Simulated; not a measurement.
# The cost of calculations on GeHCl

GeHCl has 3 atoms, and is taken here with a charge of +1 and with spin multiplicity 2. A run at the CCSDTQ/cc-pVDZ level (50 basis functions) took 2.1 min, on one NVIDIA H100 GPU and 2 threads of an AMD EPYC 7R13 (Zen 3). Every run below took under five minutes.

Neighbour distances: Ge–Cl 2.15 Å, Ge–H 1.56 Å. Single points, run with an electronic-structure code. Settings: unrestricted.

| Method | Basis | Energy (hartree) | Correlation energy (hartree) | Wall time | Hardware | Notes |
| --- | --- | --- | --- | --- | --- | --- |
| PBE | cc-pVDZ (50 functions) | −2536.94301 | – | 1.1 s | 1 thread, AMD EPYC 7R13 (Zen 3) |  |
| r²SCAN | cc-pVDZ (50 functions) | −2537.39907 | – | 2.4 s | 1 thread, AMD EPYC 7R13 (Zen 3) |  |
| HF | cc-pVDZ (50 functions) | −2535.12092 | – | 0.93 s | 1 thread, AMD EPYC 7R13 (Zen 3) |  |
| B3LYP | cc-pVDZ (50 functions) | −2537.50525 | – | 1.5 s | 1 thread, AMD EPYC 7R13 (Zen 3) |  |
| PBE0 | cc-pVDZ (50 functions) | −2537.02867 | – | 1.6 s | 1 thread, AMD EPYC 7R13 (Zen 3) |  |
| ωB97M-V | cc-pVDZ (50 functions) | −2537.30320 | – | 6.5 s | 1 thread, AMD EPYC 7R13 (Zen 3) |  |
| B2PLYP | cc-pVDZ (50 functions) | −2536.88237 | – | 2.0 s | 1 thread, AMD EPYC 7R13 (Zen 3) | 19 frozen orbitals |
| RPA@PBE | cc-pVDZ (50 functions) | −2535.43996 | −0.35482 | 1.7 s | 1 thread, AMD EPYC 7R13 (Zen 3) | 19 frozen orbitals |
| CCSD(T) | cc-pVDZ (50 functions) | −2535.34562 | −0.22471 | 3.5 s | 1 thread, AMD EPYC 7R13 (Zen 3) | 19 frozen orbitals |
| CCSD(T) | cc-pVTZ (91 functions) | −2535.51001 | −0.29672 | 9.0 s | 1 thread, AMD EPYC 7R13 (Zen 3) | 19 frozen orbitals |
| CCSDT(Q) | cc-pVDZ (50 functions) | −2535.34742 | −0.22650 | 15 s | 1 thread, AMD EPYC 7R13 (Zen 3) | 19 frozen orbitals |
| CCSDTQ | cc-pVDZ (50 functions) | −2535.34730 | −0.22638 | 2.1 min | 1 × NVIDIA H100 + 2 threads, AMD EPYC 7R13 (Zen 3) | 19 frozen orbitals |

No ratio to PBE/cc-pVDZ is drawn for the higher levels, because of different hardware or settings or searches for a lower state. CCSDTQ/cc-pVDZ lies 1.68 millihartree below CCSD(T)/cc-pVDZ.

Another geometry was used too. Neighbour distances: Ge–Cl 2.18 Å, Ge–H 1.60 Å. Single points, run with an electronic-structure code. Settings: cc-pVDZ (50 functions). Each one ran with 1 thread of an Arm Neoverse V2.

| Method | Energy (hartree) | Correlation energy (hartree) | Wall time | Notes |
| --- | --- | --- | --- | --- |
| PBE | −2536.93962 | – | 1.9 s | unrestricted |
| MP2 | −2535.31811 | −0.21529 | 3.4 s | 14 frozen orbitals; restricted open-shell |
| FIC-NEVPT4(SD)(3,3) | −2535.33109 | – | 6.0 s | frozen core; restricted open-shell |

No ratio to PBE is drawn for MP2 or FIC-NEVPT4(SD)(3,3), since the runs differ in settings.

The CCSDTQ/cc-pVDZ run was launched with `dft run in.yaml --threads 2 --pin off --events-out ev --progress --plain --max-ram 23808MiB --backend cuda --devices 0, --max-vram 18GiB`.

Times are wall-clock times, each measured once on a shared host, where other jobs can slow it. Other jobs may have used the GPU too. The program was a development build of December 2026, and later builds may differ in speed. Unless noted, its times include a search for a lower state from other starts. The results hold for the settings shown, and need not be converged.
